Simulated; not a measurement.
# The cost of calculations on Cu2Cl2

Cu2Cl2 has 4 atoms, and is taken here with a charge of −1 and with spin multiplicity 2. A run at the CCSD(T)/def2-SVPD level (122 basis functions) took 56 s, on 4 threads of an Intel Xeon at 2.5 GHz, building on an earlier run. Every run below took under a minute.

Neighbour distances: Cu–Cu 2.31 Å, Cu–Cl 2.16 Å. Single points, computed with an electronic-structure code. Settings: unrestricted; no search from other starts; started from an earlier run. Each run used 4 threads of an Intel Xeon at 2.5 GHz.

| Method | Basis | Energy (hartree) | Correlation energy (hartree) | Wall time | Notes |
| --- | --- | --- | --- | --- | --- |
| PBE-D4 | def2-TZVPD (188 functions) | −4200.83280 | – | 7.5 s | also forces |
| r²SCAN-D4 | def2-TZVPD (188 functions) | −4201.60106 | – | 14 s |  |
| HSE06-D4 | def2-TZVPD (188 functions) | −4200.86637 | – | 12 s |  |
| LC-ωPBE | def2-TZVPD (188 functions) | −4201.00521 | – | 11 s |  |
| PBE0-D4 | def2-TZVPD (188 functions) | −4200.88773 | – | 15 s |  |
| CCSD(T) | def2-SVPD (122 functions) | −4197.24431 | −0.92256 | 56 s | 28 frozen orbitals |

No ratio to PBE-D4/def2-TZVPD is drawn for the higher levels, since the runs differ in settings.

The CCSD(T)/def2-SVPD run was launched with `dft run in.yaml --threads 4 --pin off --events-out ev --progress --plain --max-ram 4787MiB`.

Times are wall-clock times, each measured once on a host shared with other jobs, which makes it rough. The program was a development build of December 2026, and later builds may differ in speed. Results belong to these settings; their convergence is not shown here.
